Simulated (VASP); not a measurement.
# NiCd at 2 levels of theory: results, times and hardware

The system is a crystal of composition NiCd. A run at the r²SCAN level (2 atoms, 6×6×5 k mesh) took 64 s in VASP, with 1 MPI rank on an Intel Xeon Platinum 8375C (Ice Lake).

Starting cell: 2 atoms, space group P4/mmm, edges of 2.895, 2.895 and 3.472 Å, angles of 90°, 14.55 Å³ per atom. Relaxation of cell and atoms, computed with VASP 6.6.1. Further output: populations. Settings: plane waves to 600 eV with PAW (Cd, Ni); a 6×6×5 k mesh; spin-polarised; symmetry off. PBE took 3.5 min with 1 MPI rank on an Intel Xeon 6975P-C (Granite Rapids). Result: relaxed volume 15.32 Å³/atom, no gap.

Another cell: 2 atoms, space group P4/mmm, edges of 2.914, 2.914 and 3.494 Å, angles of 90°, 14.83 Å³ per atom. Single point with forces, stress and fields on a grid, computed with VASP 6.6.1. Settings: plane waves to 520 eV with PAW (Cd, Ni); a 6×6×5 k mesh; no spin polarisation. r²SCAN took 64 s with 1 MPI rank on an Intel Xeon Platinum 8375C (Ice Lake). Result: no gap, pressure −0.3 GPa.

The time of r²SCAN includes a first step with PBE, which took 19 s.

Each step of the r²SCAN run was launched with `mpirun -np 1 vasp_std > vasp.out`.

Times are wall-clock times, each measured once on a host shared with other jobs, which makes it rough. The results hold for the settings shown, and need not be converged.
